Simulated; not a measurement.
What HF and r²SCAN cost for CHFGeSi

CHFGeSi has 5 atoms, and is taken here as neutral and with spin multiplicity 1. A run at the r²SCAN-D4/def2-SVP level (83 basis functions) needed 2.5 s, on 1 thread of an AMD EPYC 7R43 (Zen 3).

Neighbour distances: Ge–F 1.90 Å, Ge–C 1.95 Å, Si–C 1.77 Å, C–H 1.08 Å. Single points, run with an electronic-structure code. Each run used 1 thread of an AMD EPYC 7R43 (Zen 3).

Method     Basis                    Energy (hartree)  Wall time  Notes
r²SCAN-D4  def2-SVP (83 functions)  −2504.44305       2.5 s      no search from other starts
HF         STO-3G (38 functions)    −2473.23560       0.71 s

No cost ratio is given, since the runs differ in settings.

The r²SCAN-D4/def2-SVP run was launched with:
    dft run input.yaml --threads 1 --pin off --max-ram 2610MiB --events-out events.jsonl --progress --plain --runs-dir runs

Each time is the wall time of a single run on a host shared with other jobs, which makes it rough. The program was a development build of December 2026, and later builds may differ in speed. Unless noted, its times include a search for a lower state from other starts. Results belong to these settings; their convergence is not shown here.
